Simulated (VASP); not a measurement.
# Timings for MnBr4: PBE and r²SCAN

The system is a crystal of composition MnBr4. A run at the r²SCAN level (5 atoms, 6×6×6 k mesh) took 13 min in VASP, with 1 MPI rank on an Intel Xeon.

Cell: 5 atoms, space group P-43m, edges of 5.976 Å, angles of 90°, 42.69 Å³ per atom. Single points with forces, stress and populations, run with VASP 6.6.1. Settings: a 6×6×6 k mesh; spin-polarised. Each one ran with 1 MPI rank on an Intel Xeon.

| Method | Basis | Gap (eV) | Pressure (GPa) | Largest force (eV/Å) | Net moment (μB) | Wall time | Notes |
| --- | --- | --- | --- | --- | --- | --- | --- |
| PBE | PAW (Br, Mn_pv), 500 eV | none | 0.0 | 0.013 | 3.00 | 3.8 min |  |
| r²SCAN | PAW (Br, Mn_pv), 550 eV | none | −0.2 | 0.090 | 3.00 | 13 min | also fields on a grid |

No cost ratio is given, since the runs differ in settings. The time of r²SCAN includes a first step with PBE, which took 4.2 min.

Each step of the r²SCAN run was launched with `mpirun -np 1 vasp_std > vasp.out`.

Times are wall-clock times, each measured once on a shared host, where other jobs can slow it. Results belong to these settings; their convergence is not shown here.
